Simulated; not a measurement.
# CH9NOSi2: results and run times by method

CH9NOSi2 (SMILES C[SiH2]N[SiH2]O) has 14 atoms, and is taken here as neutral and with spin multiplicity 3, which need not be its ground state. A run at the r²SCAN-D4/def2-SVP level (123 basis functions) needed 3.0 s, on 2 threads of an Intel Xeon 6975P-C (Granite Rapids). Every run below took under a minute.

Neighbour distances include: Si–O 1.62 Å, Si–N 1.74 Å, Si–C 1.89 Å, Si–H 1.46 to 1.47 Å. Single point, run with an electronic-structure code. Settings: def2-SVP (123 functions); unrestricted; no search from other starts. r²SCAN-D4 took 3.0 s on 2 threads of an Intel Xeon 6975P-C (Granite Rapids). Result: energy −751.88092 hartree.

Another geometry was used too. Neighbour distances include: Si–O 1.65 Å, Si–N 1.72 to 1.73 Å, Si–C 1.87 Å, Si–H 1.48 to 1.49 Å. Single point with forces, computed with an electronic-structure code. Settings: 6-31++G** (152 functions); restricted open-shell. LDA took 19 s on 4 threads of an Arm Neoverse V2. Result: energy −748.62065 hartree, dipole 3.01 D.

The r²SCAN-D4/def2-SVP run was launched with `dft run input.yaml --threads 2 --pin off --max-ram 5220MiB --events-out events.jsonl --progress --plain --runs-dir runs`.

Each time is the wall time of a single run on a host shared with other jobs, which makes it rough. The times of the program are those of a development build of December 2026. Unless noted, its times include a search for a lower state from other starts. Results belong to these settings; their convergence is not shown here.
